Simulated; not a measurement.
# How long does CCSD(T) take for C4H7BCl2O?

C4H7BCl2O (SMILES ClB(Cl)C1CCOC1) has 15 atoms, and is taken here as neutral and with spin multiplicity 1. A run at the CCSD(T)/def2-SVP level (155 basis functions) needed 48 s, on 4 threads of an Arm Neoverse V1.

Neighbour distances include: B–Cl 1.76 Å, C–O 1.42 Å, C–C 1.53 to 1.55 Å, B–C 1.56 Å. Single points, run with an electronic-structure code. Hardware for each run: 4 threads of an Arm Neoverse V1.

| Method | Basis | Energy (hartree) | Correlation energy (hartree) | Wall time | Notes |
| --- | --- | --- | --- | --- | --- |
| MP2 | def2-TZVPP (368 functions) | −1175.67123 | −1.38045 | 13 s | 16 frozen orbitals |
| CCSD(T) | def2-SVP (155 functions) | −1174.88363 | −1.18903 | 48 s | 16 frozen orbitals |

No cost ratio is given, since the runs differ in settings.

Another geometry was used too. Neighbour distances include: B–Cl 1.71 to 1.72 Å, C–O 1.40 to 1.42 Å, C–C 1.54 to 1.55 Å, B–C 1.60 Å. Single point, computed with an electronic-structure code. Settings: def2-SVP (155 functions); no search from other starts. r²SCAN-D4 took 2.7 s on 4 threads of an Arm Neoverse V1. Result: energy −1176.50915 hartree.

The CCSD(T)/def2-SVP run was launched with `dft run input.yaml --threads 4 --pin off --max-ram 7830MiB --events-out events.jsonl --progress --plain --runs-dir runs`.

Each time is the wall time of a single run on a shared host, where other jobs can slow it. The times of the program are those of a development build of December 2026. Unless noted, its times include a search for a lower state from other starts. Results belong to these settings; their convergence is not shown here.
